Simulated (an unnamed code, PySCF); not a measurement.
C5H12N: results and run times by method

C5H12N (SMILES CC1CCC1[NH3+]) has 18 atoms, and is taken here with a charge of +1 and with spin multiplicity 1. A TDDFT calculation at the PBE0/def2-SVPD level (216 basis functions) took 30 s in PySCF, on 1 thread of an Arm Neoverse V1.

Neighbour distances: C–N 1.50 Å, C–C 1.52 to 1.54 Å, N–H 1.03 Å, C–H 1.08 to 1.09 Å. TDDFT calculations with polarisability, run with PySCF 2.14.0 (with in-house routines). Settings: density fitting. Each run used 1 thread of an Arm Neoverse V1.

Method  Basis                      Lowest singlet excitation (eV)  HOMO–LUMO gap (eV)  Wall time  Notes
BP86    pcSseg-0 (78 functions)    7.63                            7.61                8.5 s      3 singlets and 5 triplets; continuum solvent, cyclohexane
revPBE  def2-SVPD (216 functions)  6.09                            6.07                35 s       1 singlet and 5 triplets
PBE0    def2-SVPD (216 functions)  7.28                            8.31                30 s       6 singlets and 2 triplets

No ratio to BP86/pcSseg-0 is drawn for PBE0/def2-SVPD, since the runs differ in settings.

Neighbour distances: C–N 1.50 Å, C–C 1.52 to 1.54 Å, N–H 1.03 Å, C–H 1.08 to 1.09 Å. Single point, run with the unnamed code. Settings: def2-SVP (144 functions); no search from other starts. r²SCAN-D4 result: energy −251.90417 hartree.

The r²SCAN-D4/def2-SVP run was launched with:
    dft run input.yaml --threads 2 --pin off --max-ram 5220MiB --events-out events.jsonl --progress --plain --runs-dir runs

Times are wall-clock times, each measured once on a host shared with other jobs, which makes it rough. The unnamed code was a development build of December 2026. Results belong to these settings; their convergence is not shown here.
